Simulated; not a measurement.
# How long does PBE0 take for SiHBrF4?

SiHBrF4 has 7 atoms, and is taken here as neutral and with spin multiplicity 1. A geometry optimisation at the PBE0-D4/def2-SVP level (111 basis functions) finished in 28 s, on 2 threads of an Arm Neoverse V1. Every run below took under a minute.

Neighbour distances at the start: Si–Br 2.27 Å, Si–F 1.59 to 1.60 Å, F–H 0.91 Å. No bond of normal length joins SiBrF3 and HF, which come within 2.81 Å. Geometry optimisation, run with an electronic-structure code. Settings: def2-SVP (111 functions). PBE0-D4 took 28 s on 2 threads of an Arm Neoverse V1. Result: energy −3262.33686 hartree, dipole 2.38 D.

Neighbour distances at the start: Si–Br 2.28 Å, Si–F 1.61 Å, F–H 0.93 Å. No bond of normal length joins SiBrF3 and HF, which come within 2.39 Å. Geometry optimisation, run with an electronic-structure code. Settings: def2-SVP (111 functions). PBE took 32 s on 2 threads of an Intel Xeon Platinum 8488C (Sapphire Rapids). Result: energy −3262.21308 hartree, dipole 2.12 D.

The PBE0-D4 run was launched with `dft run input.yaml --threads 2 --pin off --max-ram 3072MiB --backend cpu --events-out ev --progress --plain --runs-dir out`.

Times are wall-clock times, each measured once on a shared host, where other jobs can slow it. The times of the program are those of a development build of December 2026. Unless noted, its times include a search for a lower state from other starts. The results hold for the settings shown, and need not be converged.
